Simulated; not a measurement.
# CH3AlO at 6 levels of theory: results, times and hardware

CH3AlO has 6 atoms, and is taken here as neutral and with spin multiplicity 1. A run at the CCSD(T)/def2-TZVPP level (146 basis functions) took 8.0 s, on 2 threads of an Intel Xeon Platinum 8488C (Sapphire Rapids). Every run below took under ten seconds.

Neighbour distances include: Al–O 2.01 Å, Al–C 2.03 Å, C–O 1.25 Å, C–H 1.11 Å. No bond of normal length joins CHAlO and H2, which come within 3.26 Å. Single points, run with an electronic-structure code. Settings: def2-TZVPP (146 functions). Each one ran with 2 threads of an Intel Xeon Platinum 8488C (Sapphire Rapids).

| Method | Energy (hartree) | Correlation energy (hartree) | HOMO–LUMO gap (eV) | Wall time | Notes |
| --- | --- | --- | --- | --- | --- |
| PBE-D4 | −357.26846 | – | – | 0.80 s |  |
| r²SCAN-D4 | −357.43871 | – | – | 1.4 s |  |
| B3LYP-D4 | −357.56863 | – | – | 1.1 s |  |
| PBE0-D4 | −357.28709 | – | 4.19 | 1.1 s |  |
| ωB97M-V | −357.47861 | – | – | 3.0 s |  |
| CCSD(T) | −356.88351 | −0.51604 | – | 8.0 s | 7 frozen orbitals |

With matching settings and hardware, ωB97M-V took about 2.2 times as long as r²SCAN-D4, and CCSD(T) about 5.9 times.

The CCSD(T) run was launched with `dft run in.yaml --threads 2 --pin off --events-out ev --progress --plain --max-ram 4352MiB`.

Each time is the wall time of a single run on a host shared with other jobs, which makes it rough. The program was a development build of December 2026, and later builds may differ in speed. Unless noted, its times include a search for a lower state from other starts. Results belong to these settings; their convergence is not shown here.
